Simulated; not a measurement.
# How long does PBE0 take for GaH2OF3?

GaH2OF3 has 7 atoms, and is taken here with a charge of +1 and with spin multiplicity 2. A run at the PBE0-D4/def2-TZVP level (184 basis functions) finished in 19 s, on 2 threads of an AMD EPYC 7R13 (Zen 3), building on an earlier run.

Neighbour distances: Ga–F 1.76 to 1.77 Å, Ga–O 2.08 Å, O–H 0.98 Å. Single points, computed with an electronic-structure code. Settings: def2-TZVP (184 functions); unrestricted; no search from other starts; started from an earlier run. Each run used 2 threads of an AMD EPYC 7R13 (Zen 3).

| Method | Energy (hartree) | Wall time |
| --- | --- | --- |
| PBE-D4 | −2300.03552 | 8.5 s |
| r²SCAN-D4 | −2300.51006 | 20 s |
| PBE0-D4 | −2300.03415 | 19 s |

No ratio to PBE-D4 is drawn for r²SCAN-D4 or PBE0-D4, because of a start from an earlier run.

The PBE0-D4 run was launched with `dft run in.yaml --threads 2 --pin off --events-out ev --progress --plain --max-ram 32768MiB --backend cpu`.

Times are wall-clock times, each measured once on a host shared with other jobs, which makes it rough. The program was a development build of December 2026, and later builds may differ in speed. Results belong to these settings; their convergence is not shown here.
